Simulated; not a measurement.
# How long does PBE0 take for AlH2OCl2?

AlH2OCl2 has 6 atoms, and is taken here as neutral and with spin multiplicity 2. A geometry optimisation at the PBE0/def2-SVP level (78 basis functions) needed 95 s, on 2 threads of an Arm Neoverse V1. Every run below took under five minutes.

Neighbour distances at the start: Al–Cl 2.09 Å, Al–H 1.56 Å, O–H 0.98 Å. No bond of normal length joins AlHCl2 and HO, which come within 2.21 Å. Geometry optimisation, computed with an electronic-structure code. Settings: def2-SVP (78 functions); unrestricted. PBE0 took 95 s on 2 threads of an Arm Neoverse V1. Result: energy −1238.46666 hartree, dipole 3.98 D.

Neighbour distances at the start: Al–Cl 2.11 to 2.12 Å, Al–H 1.57 Å, O–H 0.99 Å. No bond of normal length joins AlHCl2 and HO, which come within 2.20 Å. Geometry optimisation, computed with an electronic-structure code. Settings: 6-31G* (76 functions); unrestricted. BLYP took 77 s on 2 threads of an Arm Neoverse V1. Result: energy −1239.29508 hartree, dipole 5.58 D.

The PBE0/def2-SVP run was launched with `dft run input.yaml --threads 2 --pin off --max-ram 3072MiB --backend cpu --events-out ev --progress --plain --runs-dir out`.

Each time is the wall time of a single run on a shared host, where other jobs can slow it. The times of the program are those of a development build of December 2026. Unless noted, its times include a search for a lower state from other starts. Results belong to these settings; their convergence is not shown here.
